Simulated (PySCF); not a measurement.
# The cost of calculations on HgH2S2

HgH2S2 has 5 atoms, and is taken here as neutral and with spin multiplicity 1. A run at the CAM-B3LYP level (78 basis functions) took 2.4 s in PySCF, on 2 threads of an Arm Neoverse V2, building on an earlier run. Every run below took under ten seconds.

Neighbour distances: Hg–S 2.34 Å, S–H 1.35 Å. Single points with forces, computed with PySCF 2.14.0. Settings: Hg def2-SVP with ECP60, S def2-SVP, H def2-SVP (78 functions); density fitting; started from an earlier run. Each one ran with 2 threads of an Arm Neoverse V2.
- revPBE: 1.9 s; energy −950.79262 hartree, HOMO–LUMO gap 3.89 eV, dipole 1.21 D
- CAM-B3LYP: 2.4 s; energy −950.82808 hartree, HOMO–LUMO gap 8.24 eV, dipole 1.22 D

No cost ratio is given, because of a start from an earlier run.

The CAM-B3LYP run was launched with `OMP_NUM_THREADS=2 python run.py`.

Each time is the wall time of a single run on a host shared with other jobs, which makes it rough. Results belong to these settings; their convergence is not shown here.
